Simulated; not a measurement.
# The cost of calculations on AlSi2SbH

AlSi2SbH has 5 atoms, and is taken here with a charge of +1 and with spin multiplicity 3, which need not be its ground state. A run at the r²SCAN-D4/def2-SVP level (85 basis functions) needed 4.2 s, on 1 thread of an Intel Xeon 6975P-C (Granite Rapids). Every run below took under a minute.

Neighbour distances: Si–Sb 2.52 Å, Si–Si 2.32 Å, Al–Si 2.39 to 2.58 Å, Al–H 1.62 Å. Single points, run with an electronic-structure code. Settings: unrestricted. Each one ran with 1 thread of an Intel Xeon 6975P-C (Granite Rapids).

| Method | Basis | Energy (hartree) | Wall time | Notes |
| --- | --- | --- | --- | --- |
| r²SCAN-D4 | def2-SVP (85 functions) | −1061.70099 | 4.2 s | no search from other starts; core potential |
| HF | STO-3G (55 functions) | −7061.94199 | 11 s |  |

No ratio is drawn from the two times, since the runs differ in settings. ⟨S²⟩ of the unrestricted determinant reaches 2.87, against 2.00 for a pure spin state.

The r²SCAN-D4/def2-SVP run was launched with `dft run input.yaml --threads 1 --pin off --max-ram 2610MiB --events-out events.jsonl --progress --plain --runs-dir runs`.

Each time is the wall time of a single run on a shared host, where other jobs can slow it. The program was a development build of December 2026, and later builds may differ in speed. Unless noted, its times include a search for a lower state from other starts. The results hold for the settings shown, and need not be converged.
